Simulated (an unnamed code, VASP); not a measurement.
# What PBE and HSE06 cost for CaSnO3

The system is a crystal of composition CaSnO3. A run at the HSE06 level (5 atoms, 4×4×4 k mesh) took 45 s in the unnamed code, on one NVIDIA H100 GPU and 2 threads of an AMD EPYC 7R13 (Zen 3).

Cell: 5 atoms, space group Pm-3m, edges of 4.017 Å, angles of 90°, 12.96 Å³ per atom. Single points with forces and stress, computed with the unnamed code. Settings: no spin polarisation.

| Method | Basis | k mesh | Gap (eV) | Pressure (GPa) | Wall time | Hardware | Notes |
| --- | --- | --- | --- | --- | --- | --- | --- |
| PBE | PAW, 420 eV | 4×4×4 | 1.85 | 5.4 | 0.58 s | 4 threads, Arm Neoverse V1 |  |
| r²SCAN | PAW, 500 eV | 6×6×6 | 2.60 | 0.0 | 2.3 s | 2 threads, AMD EPYC 7R13 (Zen 3) | also bands on a path |
| HSE06 | PAW, 420 eV | 4×4×4 | 3.54 | −0.5 | 45 s | 1 × NVIDIA H100 + 2 threads, AMD EPYC 7R13 (Zen 3) | also bands on a path |
| PBE0 | PAW, 420 eV | 4×4×4 | 4.27 | −0.6 | 36 s | 1 × NVIDIA H100 + 2 threads, AMD EPYC 7R13 (Zen 3) | also bands on a path |

No ratio to PBE is drawn for r²SCAN, HSE06 or PBE0, since the runs differ in hardware and settings. From PBE to HSE06 the gap goes from 1.85 to 3.54 eV.

The cell is the same as above. Single points, computed with VASP 6.6.1. Settings: no spin polarisation.

| Method | Basis | k mesh | Gap (eV) | Pressure (GPa) | Hardware | Notes |
| --- | --- | --- | --- | --- | --- | --- |
| PBE | PAW (Ca_sv, O, Sn_d), 600 eV | 6×6×6 | 1.83 | 5.8 | 1 MPI rank, Intel Xeon Platinum 8559C (Emerald Rapids) | also fields on a grid |
| r²SCAN | PAW (Ca_sv, O, Sn_d), 660 eV | 6×6×6 | 2.64 | 0.7 | 1 MPI rank, Intel Xeon Platinum 8559C (Emerald Rapids) |  |
| HSE06 | PAW (Ca_sv, O, Sn_d), 520 eV | 4×4×4 | 3.53 | 0.0 | 1 MPI rank, Intel Xeon Platinum 8375C (Ice Lake) |  |

Starting cell: 5 atoms, space group Pm-3m, edges of 4.062 Å, angles of 90°, 13.41 Å³ per atom. Relaxations of cell and atoms, run with the unnamed code. Settings: no spin polarisation.

| Method | Basis | k mesh | Relaxed volume (Å³/atom) | Gap (eV) | Wall time | Hardware | Notes |
| --- | --- | --- | --- | --- | --- | --- | --- |
| PBE | PAW, 420 eV | 8×8×8 | 13.41 | 1.40 | 10 s | 1 thread, Arm Neoverse V2 | also fields on a grid |
| r²SCAN | PAW, 500 eV | 6×6×6 | 12.96 | 2.60 | 6.0 s | 2 threads, AMD EPYC 7R13 (Zen 3) |  |

No ratio is drawn from the two times, since the runs differ in hardware and settings.

The r²SCAN (unnamed code, relaxation) run was launched with `dft run input.yaml --threads 2 --pin off --max-ram 20275MiB --backend cpu --events-out ev --progress --plain --runs-dir out`.

Times are wall-clock times, each measured once on a shared host, where other jobs can slow it. Other jobs may have used the GPU too. The times of the unnamed code are those of a development build of December 2026. Gaps are read on the k mesh, which can miss the band edges. The results hold for the settings shown, and need not be converged.
